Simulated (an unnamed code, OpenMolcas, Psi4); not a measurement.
CH4ClGeO: results and run times by method

CH4ClGeO has 8 atoms, and is taken here with a charge of +1 and with spin multiplicity 1. A run at the CCSD(T)/def2-SVP level (98 basis functions) needed 10 s in the unnamed code, on 1 thread of an Arm Neoverse V2. Every run below took under five minutes.

Neighbour distances include: Ge–Cl 2.08 Å, Ge–O 1.71 Å, Ge–C 1.90 Å, O–H 0.97 Å. Single points, computed with the unnamed code. Settings: def2-SVP (98 functions). Each one ran with 1 thread of an Arm Neoverse V2.

Method   Energy (hartree)  Correlation energy (hartree)  Wall time  Notes
BLYP     −2652.23832       –                             2.1 s
PBE      −2651.58671       –                             1.9 s
r²SCAN   −2652.12668       –                             5.1 s
HF       −2649.22628       –                             1.1 s
B3LYP    −2652.27997       –                             2.8 s
PBE0-D4  −2651.68666       –                             2.8 s
ωB97M-V  −2652.03860       –                             13 s
B2PLYP   −2651.58926       –                             4.5 s      16 frozen orbitals
MP2      −2649.90273       −0.67645                      1.5 s      16 frozen orbitals
RPA@PBE  −2650.21869       −1.04518                      4.2 s      16 frozen orbitals
CCSD(T)  −2649.94713       −0.72086                      10 s       16 frozen orbitals

With matching settings and hardware, B2PLYP took about 2.3 times as long as PBE, MP2 about 0.76 times and RPA@PBE about 2.2 times. A ratio under one can come from fewer iterations or a quieter host. No ratio to PBE is drawn for CCSD(T), since the runs differ in settings. MP2 gives 94 % of the correlation energy of CCSD(T).

Another geometry was used too. Neighbour distances include: Ge–Cl 2.18 Å, Ge–O 1.78 Å, Ge–C 1.96 Å, O–H 0.96 Å. Single points, run with Psi4 1.11. Settings: 6-31G* (86 functions).

Method      Energy (hartree)  Correlation energy (hartree)  HOMO–LUMO gap (eV)  Hardware                                       Notes
PBE         −2651.73201       –                             2.05                1 thread, AMD EPYC 9R45 (Zen 5)                also forces
r²SCAN      −2652.25511       –                             2.37                1 thread, Intel Xeon 6975P-C (Granite Rapids)
HF          −2649.34938       –                             10.52               1 thread, Intel Xeon 6975P-C (Granite Rapids)  also forces
PBE0        −2651.81855       –                             4.15                1 thread, Intel Xeon 6975P-C (Granite Rapids)
DSD-PBEP86  −2650.96514       –                             –                   1 thread, AMD EPYC 9R45 (Zen 5)                16 frozen orbitals; density fitting for correlation
MP2         −2650.03430       −0.68492                      –                   1 thread, Intel Xeon 6975P-C (Granite Rapids)  16 frozen orbitals
MP3         −2650.03710       −0.68772                      –                   1 thread, AMD EPYC 9R45 (Zen 5)                16 frozen orbitals
CCSD        −2650.05419       −0.70481                      –                   1 thread, Intel Xeon 6975P-C (Granite Rapids)  16 frozen orbitals

MP2 gives 97 % of the correlation energy of CCSD.

The geometry is the same as just above. Single points, run with OpenMolcas 26.06. Settings: 6-31G* (86 functions). Hardware for each run: 1 thread of an AMD EPYC 7R43 (Zen 3).

Method   Energy (hartree)  Correlation energy (hartree)  HOMO–LUMO gap (eV)  Notes
PBE      −2651.73201       –                             2.05
r²SCAN   −2652.25539       –                             2.37
HF       −2649.34938       –                             10.52
PBE0     −2651.81855       –                             4.15
B2PLYP   −2651.72761       –                             –                   16 frozen orbitals
MP2      −2650.03430       −0.68492                      –                   16 frozen orbitals
CCSD(T)  −2650.07426       −0.72488                      –                   16 frozen orbitals

MP2 gives 94 % of the correlation energy of CCSD(T).

The CCSD(T)/def2-SVP run was launched with:
    dft run in.yaml --threads 1 --pin off --max-ram 3480MiB --events-out events.jsonl --progress --plain --runs-dir runs

Times are wall-clock times, each measured once on a host shared with other jobs, which makes it rough. The unnamed code was a development build of December 2026, and later builds may differ in speed. Unless noted, its times include a search for a lower state from other starts. Results belong to these settings; their convergence is not shown here.
